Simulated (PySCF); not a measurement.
Timings for C3H7NO2Si: HCTH407, PBE0 and more

C3H7NO2Si (SMILES C=CO[SiH2]C(N)=O) has 14 atoms, and is taken here as neutral and with spin multiplicity 1. An NMR calculation at the PBE0/pcSseg-1 level (161 basis functions) finished in 20 s in PySCF, on 1 thread of an Arm Neoverse V2.

Neighbour distances include: Si–O 1.64 Å, Si–C 1.91 Å, C–O 1.22 to 1.35 Å, C–N 1.35 Å. NMR calculations, run with PySCF 2.14.0 (with in-house routines). Settings: density fitting. Each run used 1 thread of an Arm Neoverse V2.

Method   Basis                          Mean C shielding (ppm)  Mean H shielding (ppm)  HOMO–LUMO gap (eV)  Wall time  Notes
HCTH407  6-31G* (116 functions)         66.9                    27.42                   4.53                15 s
OPBE     6-311+G(2d,p) (239 functions)  56.5                    26.49                   4.37                44 s       also field gradients and a triplet excitation
PBE0     pcSseg-1 (161 functions)       42.5                    26.45                   6.95                20 s       also field gradients and fields on a grid

No ratio to HCTH407/6-31G* is drawn for PBE0/pcSseg-1, since the runs differ in settings.

Times are wall-clock times, each measured once on a host shared with other jobs, which makes it rough. The results hold for the settings shown, and need not be converged.
